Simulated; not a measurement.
# ScBr3 at 3 levels of theory: results, times and hardware

ScBr3 has 4 atoms, and is taken here as neutral and with spin multiplicity 3, which need not be its ground state. A run at the PBE0-D4/def2-TZVP level (189 basis functions) took 16 s, on 4 threads of an AMD EPYC 7R43 (Zen 3). Every run below took under a minute.

Neighbour distances: Sc–Br 2.41 Å. Single points, computed with an electronic-structure code. Settings: def2-TZVP (189 functions); unrestricted; no search from other starts. Each one ran with 4 threads of an AMD EPYC 7R43 (Zen 3).

| Method | Energy (hartree) | Wall time | Notes |
| --- | --- | --- | --- |
| PBE-D4 | −8481.91811 | 7.0 s | started from an earlier run |
| r²SCAN-D4 | −8483.21920 | 25 s | started from an earlier run |
| PBE0-D4 | −8482.20501 | 16 s |  |

No ratio to PBE-D4 is drawn for r²SCAN-D4 or PBE0-D4, because of different settings or a start from an earlier run.

The PBE0-D4 run was launched with `dft run in.yaml --threads 4 --pin off --events-out ev --progress --plain --max-ram 3916MiB`.

Each time is the wall time of a single run on a shared host, where other jobs can slow it. The times of the program are those of a development build of December 2026. The results hold for the settings shown, and need not be converged.
